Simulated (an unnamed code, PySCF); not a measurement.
# C5H7ClO2: results and run times by method

C5H7ClO2 (SMILES CCC(Cl)=CC(=O)O) has 15 atoms, and is taken here as neutral and with spin multiplicity 1. A run at the CCSD(T)/def2-SVP level (151 basis functions) needed 55 s in the unnamed code, on 4 threads of an Arm Neoverse V1.

Neighbour distances include: C–Cl 1.72 Å, C–O 1.20 to 1.35 Å, C–C 1.34 to 1.52 Å, O–H 0.97 Å. TDDFT calculations with polarisability, computed with PySCF 2.14.0 (with in-house routines). Settings: density fitting. Each one ran with 1 thread of an Intel Xeon at 2.6 GHz.
- LDA (IGLO-II, 231 functions; 3 singlets and 2 triplets; Tamm–Dancoff): lowest singlet excitation 3.89 eV, HOMO–LUMO gap 3.76 eV
- PBE0 (def2-SVPD, 229 functions; 6 singlets and 2 triplets): lowest singlet excitation 4.54 eV, HOMO–LUMO gap 6.24 eV

Another geometry was used too. Neighbour distances include: C–Cl 1.74 Å, C–O 1.21 to 1.35 Å, C–C 1.35 to 1.52 Å, O–H 0.97 Å. Single points, computed with the unnamed code. Each one ran with 4 threads of an Arm Neoverse V1.
- MP2 (def2-TZVPP, 357 functions; 12 frozen orbitals): 14 s; energy −804.26524 hartree, correlation energy −1.47635 hartree
- CCSD(T) (def2-SVP, 151 functions; 12 frozen orbitals): 55 s; energy −803.50886 hartree, correlation energy −1.27543 hartree

No cost ratio is given, since the runs differ in settings.

Another geometry was used too. Neighbour distances include: C–Cl 1.71 Å, C–O 1.21 to 1.34 Å, C–C 1.34 to 1.53 Å, O–H 0.97 Å. Single point, run with the unnamed code. Settings: def2-SVP (151 functions); no search from other starts. r²SCAN-D4 took 2.4 s on 4 threads of an Arm Neoverse V1. Result: energy −804.77850 hartree.

The CCSD(T)/def2-SVP run was launched with `dft run input.yaml --threads 4 --pin off --max-ram 7830MiB --events-out events.jsonl --progress --plain --runs-dir runs`.

Each time is the wall time of a single run on a shared host, where other jobs can slow it. The unnamed code was a development build of December 2026, and later builds may differ in speed. Unless noted, its times include a search for a lower state from other starts. Results belong to these settings; their convergence is not shown here.
